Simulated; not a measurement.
# The cost of calculations on Sn2O2

Sn2O2 has 4 atoms, and is taken here with a charge of −1 and with spin multiplicity 2. A run at the CCSD(T)/def2-SVPD level (110 basis functions) finished in 49 s, on 4 threads of an Arm Neoverse V2, building on an earlier run.

Neighbour distances: Sn–Sn 3.10 Å, Sn–O 2.06 Å. Single points, run with an electronic-structure code. Settings: unrestricted; no search from other starts. Each one ran with 4 threads of an Arm Neoverse V2.

| Method | Basis | Energy (hartree) | Correlation energy (hartree) | Wall time | Notes |
| --- | --- | --- | --- | --- | --- |
| PBE-D4 | def2-TZVPD (192 functions) | −579.11664 | – | 2.9 s | core potential; started from an earlier run |
| r²SCAN-D4 | def2-TZVPD (192 functions) | −579.35054 | – | 7.5 s | core potential; started from an earlier run |
| HF | STO-3G (64 functions) | −12074.13238 | – | 1.9 s |  |
| B3LYP-D4 | def2-TZVPD (192 functions) | −579.40851 | – | 4.8 s | core potential; started from an earlier run |
| PBE0-D4 | def2-TZVPD (192 functions) | −579.10273 | – | 4.9 s | core potential; started from an earlier run |
| MP2 | def2-TZVPD (192 functions) | −577.69916 | −1.12120 | 6.0 s | 10 frozen orbitals; core potential; started from an earlier run |
| RPA@PBE | def2-TZVPD (192 functions) | −578.08585 | −1.58648 | 8.0 s | 10 frozen orbitals; core potential; started from an earlier run |
| CCSD(T) | def2-SVPD (110 functions) | −577.04061 | −0.65870 | 49 s | 10 frozen orbitals; core potential; started from an earlier run |

No ratio to PBE-D4/def2-TZVPD is drawn for the higher levels, because of different settings or a start from an earlier run. The highest filled level lies above zero in at least one run, where the extra charge is then held only by the finite basis. ⟨S²⟩ of the unrestricted determinant reaches 1.52, against 0.75 for a pure spin state. The T1 diagnostic reaches 0.056, so coupled cluster is less dependable here than usual.

The CCSD(T)/def2-SVPD run was launched with `dft run in.yaml --threads 4 --pin off --events-out ev --progress --plain --max-ram 4787MiB`.

Each time is the wall time of a single run on a host shared with other jobs, which makes it rough. The times of the program are those of a development build of December 2026. Results belong to these settings; their convergence is not shown here.
